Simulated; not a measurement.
# Ga48N47Cl: results and run times by method

The system is a supercell of composition Ga48N47Cl with a charge of −1 per cell. A run at the HSE06 level (96 atoms, 1×1×1 shifted k mesh) needed 3.4 min, on one NVIDIA H100 GPU and 4 threads of an AMD EPYC 7R13 (Zen 3). Every run below took under five minutes.

Cell: 96 atoms, edges of 9.548, 11.025 and 10.371 Å, angles of 90°, 11.37 Å³ per atom. Single points with forces, populations and analysis of states, computed with an electronic-structure code. Settings: a 1×1×1 shifted k mesh; spin-polarised; symmetry off. Each run used one NVIDIA H100 GPU and 4 threads of an AMD EPYC 7R13 (Zen 3).
- r²SCAN (plane waves to 500 eV with PAW): 16 s; gap 0.63 eV, largest force 0.075 eV/Å, net moment 1.00 μB
- HSE06 (plane waves to 420 eV with PAW; also fields on a grid): 3.4 min; gap 0.83 eV, largest force 0.091 eV/Å, net moment 1.00 μB

No ratio is drawn from the two times, since the runs differ in settings. At one k point in this cell, the results of HSE06 may be off.

The HSE06 run was launched with `dft run in.yaml --threads 4 --pin off --max-ram 42750MiB --runs-dir r --events-out ev --progress --plain --backend cuda --devices 0, --max-vram 37GiB`.

Each time is the wall time of a single run on a host shared with other jobs, which makes it rough. Other jobs may have used the GPU too. The times of the program are those of a development build of December 2026. With spin, its times can include a search for a lower state. Gaps lie between the cell's highest filled and lowest empty level on the k mesh. The results hold for the settings shown, and need not be converged.
